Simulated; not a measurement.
# Timings for C6H10Si: r²SCAN, CCSD(T) and more

C6H10Si (SMILES C=CC=CC(=C)[SiH3]) has 17 atoms, and is taken here as neutral and with spin multiplicity 1. A run at the CCSD(T)/def2-SVP level (152 basis functions) took 2.5 min, on 2 threads of an AMD EPYC (Zen 3). Every run below took under five minutes.

Neighbour distances: Si–C 1.90 Å, C–C 1.36 to 1.46 Å, Si–H 1.50 to 1.51 Å, C–H 1.10 to 1.11 Å. Single points, run with an electronic-structure code. Each one ran with 2 threads of an AMD EPYC (Zen 3).
- MP2 (def2-TZVPP, 368 functions; 11 frozen orbitals): 60 s; energy −523.08993 hartree, correlation energy −1.09470 hartree
- CCSD(T) (def2-SVP, 152 functions; 11 frozen orbitals): 2.5 min; energy −522.65705 hartree, correlation energy −1.01775 hartree

No cost ratio is given, since the runs differ in settings.

Another geometry was used too. Neighbour distances: Si–C 1.89 Å, C–C 1.33 to 1.46 Å, Si–H 1.46 to 1.47 Å, C–H 1.08 Å. Single point, computed with an electronic-structure code. Settings: def2-SVP (152 functions); no search from other starts. r²SCAN-D4 took 7.2 s on 2 threads of an AMD EPYC (Zen 3). Result: energy −523.63915 hartree, HOMO–LUMO gap 3.72 eV.

The CCSD(T)/def2-SVP run was launched with `dft run input.yaml --threads 2 --pin off --max-ram 5220MiB --events-out events.jsonl --progress --plain --runs-dir runs`.

Times are wall-clock times, each measured once on a host shared with other jobs, which makes it rough. The program was a development build of December 2026, and later builds may differ in speed. Unless noted, its times include a search for a lower state from other starts. Results belong to these settings; their convergence is not shown here.
